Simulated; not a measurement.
# Timings for CH5AlFSi: HF and r²SCAN

CH5AlFSi (SMILES [CH3][Al+][SiH2]F) has 9 atoms, and is taken here with a charge of +1 and with spin multiplicity 1. A run at the r²SCAN-D4/def2-SVP level (89 basis functions) took 1.2 s, on 1 thread of an Intel Xeon 6975P-C (Granite Rapids).

Neighbour distances include: Al–Si 2.47 Å, Si–F 1.61 Å, Al–C 1.95 Å, Si–H 1.48 Å. Single points, computed with an electronic-structure code. Hardware for each run: 1 thread of an Intel Xeon 6975P-C (Granite Rapids).

| Method | Basis | Energy (hartree) | HOMO–LUMO gap (eV) | Wall time | Notes |
| --- | --- | --- | --- | --- | --- |
| r²SCAN-D4 | def2-SVP (89 functions) | −672.24177 | 4.41 | 1.2 s | no search from other starts |
| HF | STO-3G (33 functions) | −662.84854 | – | 0.12 s |  |

No ratio is drawn from the two times, since the runs differ in settings.

The r²SCAN-D4/def2-SVP run was launched with `dft run input.yaml --threads 1 --pin off --max-ram 2610MiB --events-out events.jsonl --progress --plain --runs-dir runs`.

Times are wall-clock times, each measured once on a host shared with other jobs, which makes it rough. The times of the program are those of a development build of December 2026. Unless noted, its times include a search for a lower state from other starts. The results hold for the settings shown, and need not be converged.
